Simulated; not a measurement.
# C3H5F3O at 10 levels of theory: results, times and hardware

C3H5F3O (SMILES CC(F)OC(F)F) has 12 atoms, and is taken here as neutral and with spin multiplicity 1. A run at the CCSD(T)/def2-TZVPP level (287 basis functions) took 5.5 s, on one NVIDIA H100 GPU and 2 threads of an AMD EPYC 7R13 (Zen 3). Every run below took under ten seconds.

Neighbour distances: C–F 1.35 to 1.37 Å, C–O 1.35 to 1.41 Å, C–C 1.50 Å, C–H 1.09 Å. Single points, run with an electronic-structure code. Each one ran with one NVIDIA H100 GPU and 2 threads of an AMD EPYC 7R13 (Zen 3).

| Method | Basis | Energy (hartree) | Correlation energy (hartree) | HOMO–LUMO gap (eV) | Dipole (D) | Wall time | Notes |
| --- | --- | --- | --- | --- | --- | --- | --- |
| PBE-D4 | def2-TZVPP (287 functions) | −491.79649 | – | 8.70 | 1.72 | 2.2 s | also forces |
| r²SCAN-D4 | def2-TZVPP (287 functions) | −492.07978 | – | 9.94 | 1.80 | 2.4 s | also forces |
| PBE0-D4 | def2-TZVPP (287 functions) | −491.80738 | – | 11.28 | – | 1.9 s |  |
| ωB97M-V | def2-TZVPP (287 functions) | −492.15997 | – | 15.12 | 1.82 | 3.4 s | also forces |
| ωB97X-V | def2-TZVPP (287 functions) | −492.14945 | – | 15.67 | – | 2.8 s |  |
| B2PLYP | def2-TZVPP (287 functions) | −491.99153 | – | – | – | 2.6 s | 7 frozen orbitals |
| MP2 | def2-QZVPP (549 functions) | −491.54412 | −1.60395 | – | – | 4.2 s | 7 frozen orbitals |
| CCSD(T) | def2-TZVPP (287 functions) | −491.47663 | −1.55798 | – | – | 5.5 s | 7 frozen orbitals |

No ratio to PBE-D4/def2-TZVPP is drawn for the higher levels, because of different settings or a GPU on a shared host.

Another geometry was used too. Neighbour distances: C–F 1.33 to 1.38 Å, C–O 1.36 to 1.39 Å, C–C 1.50 Å, C–H 1.09 to 1.10 Å. Single points, run with an electronic-structure code. Settings: def2-TZVPP (287 functions). Each run used 4 threads of an Arm Neoverse V1.

| Method | Energy (hartree) | Correlation energy (hartree) | HOMO–LUMO gap (eV) | Wall time | Notes |
| --- | --- | --- | --- | --- | --- |
| BLYP-D4 | −492.22779 | – | 8.41 | 2.7 s |  |
| RPA@PBE | −492.11288 | −2.28006 | – | 8.0 s | 7 frozen orbitals |

With matching settings and hardware, RPA@PBE took about 3.0 times as long as BLYP-D4.

The CCSD(T)/def2-TZVPP run was launched with `dft run in.yaml --threads 2 --pin off --events-out ev --progress --plain --max-ram 22528MiB --backend cuda --devices 0, --max-vram 18GiB`.

Times are wall-clock times, each measured once on a host shared with other jobs, which makes it rough. Other jobs may have used the GPU too. The program was a development build of December 2026, and later builds may differ in speed. Unless noted, its times include a search for a lower state from other starts. The results hold for the settings shown, and need not be converged.
